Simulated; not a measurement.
# What r²SCAN0 and PBE0 cost for C2H3BrO

C2H3BrO has 7 atoms, and is taken here with a charge of +1 and with spin multiplicity 2. A run at the PBE0-D3(BJ)-ATM/cc-pVTZ level (175 basis functions) needed 6.5 s, on 2 threads of an Intel Xeon Platinum 8488C (Sapphire Rapids).

Neighbour distances: C–Br 1.94 Å, C–O 1.20 Å, C–C 1.50 Å, C–H 1.09 to 1.11 Å. Single points with forces, run with an electronic-structure code. Hardware for each run: 2 threads of an Intel Xeon Platinum 8488C (Sapphire Rapids).

| Method | Basis | Energy (hartree) | Wall time | Notes |
| --- | --- | --- | --- | --- |
| PBE0-D3(BJ)-ATM | cc-pVTZ (175 functions) | −2726.64327 | 6.5 s | unrestricted; density fitting |
| r²SCAN0-D3(BJ) | aug-cc-pVDZ (132 functions) | −2726.87619 | 32 s | restricted open-shell |

No ratio is drawn from the two times, since the runs differ in settings.

The PBE0-D3(BJ)-ATM/cc-pVTZ run was launched with `dft run in.yaml --threads 2 --pin off --events-out ev --progress --plain --max-ram 4352MiB`.

Each time is the wall time of a single run on a host shared with other jobs, which makes it rough. The times of the program are those of a development build of December 2026. Unless noted, its times include a search for a lower state from other starts. The results hold for the settings shown, and need not be converged.
